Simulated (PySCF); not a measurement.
# C5H9FO: results and run times by method

C5H9FO (SMILES FCOCC1CC1) has 16 atoms, and is taken here as neutral and with spin multiplicity 1. An NMR calculation at the PBE0/pcSseg-1 level (164 basis functions) took 20 s in PySCF, on 1 thread of an Arm Neoverse V1. Every run below took under a minute.

Neighbour distances: C–F 1.38 Å, C–O 1.36 to 1.43 Å, C–C 1.50 to 1.51 Å, C–H 1.08 to 1.10 Å. NMR calculations, computed with PySCF 2.14.0 (with in-house routines). Settings: density fitting. Each run used 1 thread of an Arm Neoverse V1.

| Method | Basis | Mean C shielding (ppm) | Mean H shielding (ppm) | HOMO–LUMO gap (eV) | Wall time | Notes |
| --- | --- | --- | --- | --- | --- | --- |
| OPBE | 6-311G** (180 functions) | 147.3 | 29.54 | 7.59 | 33 s |  |
| B3LYP | 3-21G (81 functions) | 164.7 | 30.72 | 10.54 | 6.0 s |  |
| PBE0 | pcSseg-1 (164 functions) | 142.6 | 29.35 | 9.86 | 20 s | also field gradients |

No ratio to OPBE/6-311G** is drawn for B3LYP/3-21G or PBE0/pcSseg-1, since the runs differ in settings.

Times are wall-clock times, each measured once on a host shared with other jobs, which makes it rough. The results hold for the settings shown, and need not be converged.
